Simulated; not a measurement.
InSn31O64 at 3 levels of theory: results, times and hardware

The system is a supercell of composition InSn31O64. A run at the HSE06 level (96 atoms, 1×1×1 k mesh) took 59 s, on one NVIDIA H100 GPU and 4 threads of an AMD EPYC 7R13 (Zen 3), building on an earlier run. Every run below took under a minute.

Cell: 96 atoms, edges of 11.626, 11.626 and 13.654 Å, angles of 54°, 54° and 71.9°, 12.58 Å³ per atom. Single points with forces, computed with an electronic-structure code. Settings: a 1×1×1 k mesh; spin-polarised; total moment held. Hardware for each run: one NVIDIA H100 GPU and 4 threads of an AMD EPYC 7R13 (Zen 3).

Method  Basis                         Gap (eV)  Largest force (eV/Å)  Net moment (μB)  Wall time  Notes
PBE     PAW (an earlier set), 420 eV  0.06      0.005                 1.00             2.8 s      started from an earlier run
r²SCAN  PAW (an earlier set), 500 eV  0.09      0.165                 1.00             4.5 s
HSE06   PAW (an earlier set), 420 eV  0.32      0.229                 1.00             59 s       started from an earlier run; also populations, field gradients and analysis of states

No ratio to PBE is drawn for r²SCAN or HSE06, since the runs differ in settings. The gap is 0.26 eV wider with HSE06 than with PBE. At one k point in this cell, the results of HSE06 may be off.

Times are wall-clock times, each measured once on a shared host, where other jobs can slow it. Other jobs may have used the GPU too. The program was a development build of December 2026, and later builds may differ in speed. With spin, its times can include a search for a lower state. Gaps lie between the cell's highest filled and lowest empty level on the k mesh. Results belong to these settings; their convergence is not shown here.
